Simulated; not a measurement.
# The cost of calculations on FeH8O4F2

FeH8O4F2 has 15 atoms, and is taken here with a charge of +1 and with spin multiplicity 6, which need not be its ground state. A run at the RPA@PBE/def2-TZVP level (279 basis functions) finished in 18 s, on 4 threads of an Intel Xeon Platinum 8259CL (Cascade Lake), building on an earlier run.

Neighbour distances: Fe–F 1.81 to 1.82 Å, Fe–O 2.15 to 2.16 Å, O–H 0.98 Å. Single points, run with an electronic-structure code. Settings: def2-TZVP (279 functions); unrestricted; no search from other starts; started from an earlier run. Hardware for each run: 4 threads of an Intel Xeon Platinum 8259CL (Cascade Lake).

| Method | Energy (hartree) | Correlation energy (hartree) | Wall time | Notes |
| --- | --- | --- | --- | --- |
| BLYP-D4 | −1769.27146 | – | 8.5 s |  |
| PBE-D4 | −1768.52119 | – | 9.0 s |  |
| r²SCAN-D4 | −1769.03515 | – | 14 s | also forces |
| HF | −1765.62077 | – | 16 s |  |
| HSE06-D4 | −1768.49952 | – | 18 s |  |
| LC-ωPBE | −1768.78808 | – | 11 s |  |
| PBE0-D4 | −1768.52783 | – | 20 s | also forces |
| MP2 | −1767.53404 | −1.91328 | 17 s | 11 frozen orbitals |
| RPA@PBE | −1768.39526 | −2.99289 | 18 s | 11 frozen orbitals |

No ratio to PBE-D4 is drawn for the higher levels, because of different settings or a start from an earlier run.

The RPA@PBE run was launched with `dft run in.yaml --threads 4 --pin off --events-out ev --progress --plain --max-ram 8704MiB`.

Each time is the wall time of a single run on a host shared with other jobs, which makes it rough. The program was a development build of December 2026, and later builds may differ in speed. Results belong to these settings; their convergence is not shown here.
